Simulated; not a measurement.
# What HF and r²SCAN cost for CH4MgSi

CH4MgSi (SMILES C[Si][MgH]) has 7 atoms, and is taken here as neutral and with spin multiplicity 3, which need not be its ground state. A run at the r²SCAN-D4/def2-SVP level (70 basis functions) finished in 2.7 s, on 2 threads of an Intel Xeon at 2.5 GHz (Skylake/Cascade Lake). Every run below took under ten seconds.

Neighbour distances: Mg–Si 2.49 Å, Si–C 1.94 Å, Mg–H 1.71 Å, C–H 1.09 to 1.10 Å. Single points, run with an electronic-structure code. Settings: unrestricted. Hardware for each run: 2 threads of an Intel Xeon at 2.5 GHz (Skylake/Cascade Lake).
- r²SCAN-D4 (def2-SVP, 70 functions; no search from other starts): 2.7 s; energy −529.71268 hartree
- HF (STO-3G, 27 functions): 0.29 s; energy −522.31978 hartree

No ratio is drawn from the two times, since the runs differ in settings.

The r²SCAN-D4/def2-SVP run was launched with `dft run input.yaml --threads 2 --pin off --max-ram 4350MiB --events-out events.jsonl --progress --plain --runs-dir runs`.

Each time is the wall time of a single run on a shared host, where other jobs can slow it. The times of the program are those of a development build of December 2026. Unless noted, its times include a search for a lower state from other starts. The results hold for the settings shown, and need not be converged.
